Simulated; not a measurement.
# How long does r²SCAN take for Si2SbPH6?

Si2SbPH6 (SMILES [SiH3][P]=[Sb][SiH3]) has 10 atoms, and is taken here as neutral and with spin multiplicity 1. A run at the r²SCAN-D4/def2-SVP level (110 basis functions) finished in 1.5 s, on 2 threads of an Intel Xeon 6975P-C (Granite Rapids). Every run below took under ten seconds.

Neighbour distances: Sb–P 2.37 Å, Si–Sb 2.60 Å, Si–P 2.23 Å, Si–H 1.46 to 1.47 Å. Single points, computed with an electronic-structure code. Each one ran with 2 threads of an Intel Xeon 6975P-C (Granite Rapids).

| Method | Basis | Energy (hartree) | HOMO–LUMO gap (eV) | Wall time | Notes |
| --- | --- | --- | --- | --- | --- |
| r²SCAN-D4 | def2-SVP (110 functions) | −1163.90398 | 2.04 | 1.5 s | no search from other starts; core potential |
| HF | STO-3G (60 functions) | −7162.96331 | – | 0.46 s |  |

No ratio is drawn from the two times, since the runs differ in settings.

The r²SCAN-D4/def2-SVP run was launched with `dft run input.yaml --threads 2 --pin off --max-ram 4350MiB --events-out events.jsonl --progress --plain --runs-dir runs`.

Each time is the wall time of a single run on a host shared with other jobs, which makes it rough. The program was a development build of December 2026, and later builds may differ in speed. Unless noted, its times include a search for a lower state from other starts. The results hold for the settings shown, and need not be converged.
